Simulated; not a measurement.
Hf32GeO63: results and run times by method

The system is a supercell of composition Hf32GeO63 with a charge of +1 per cell. A run at the HSE06 level (96 atoms, 1×1×1 shifted k mesh) took 1.8 min, on one NVIDIA GB200 GPU and 8 threads of an Arm Neoverse V2. Every run below took under five minutes.

Cell: 96 atoms, edges of 10.192, 10.353 and 10.541 Å, angles of 90°, 99.6° and 90°, 11.42 Å³ per atom. Single point with forces, populations and analysis of states, run with an electronic-structure code. Settings: plane waves to 420 eV with PAW; a 1×1×1 shifted k mesh; spin-polarised; symmetry off. HSE06 took 1.8 min on one NVIDIA GB200 GPU and 8 threads of an Arm Neoverse V2. Result: gap 1.66 eV, largest force 0.374 eV/Å, net moment 1.00 μB.

Starting cell: 96 atoms, edges of 10.192, 10.353 and 10.541 Å, angles of 90°, 99.6° and 90°, 11.42 Å³ per atom. Its atoms' positions may differ from those above. Relaxation of the atoms, computed with an electronic-structure code. Further output: populations. Settings: plane waves to 420 eV with PAW; a 1×1×1 shifted k mesh; spin-polarised; symmetry off. PBEsol took 24 s on one NVIDIA GB200 GPU and 8 threads of an Arm Neoverse V2. Result: gap 0.58 eV, net moment 1.00 μB.

The HSE06 run was launched with:
    dft run in.yaml --threads 8 --pin off --max-ram 118750MiB --runs-dir r --events-out ev --progress --plain --backend cuda --devices 0, --max-vram 170GiB

Each time is the wall time of a single run on a host shared with other jobs, which makes it rough. Other jobs may have used the GPU too. The program was a development build of December 2026, and later builds may differ in speed. With spin, its times can include a search for a lower state. Gaps lie between the cell's highest filled and lowest empty level on the k mesh. The results hold for the settings shown, and need not be converged.
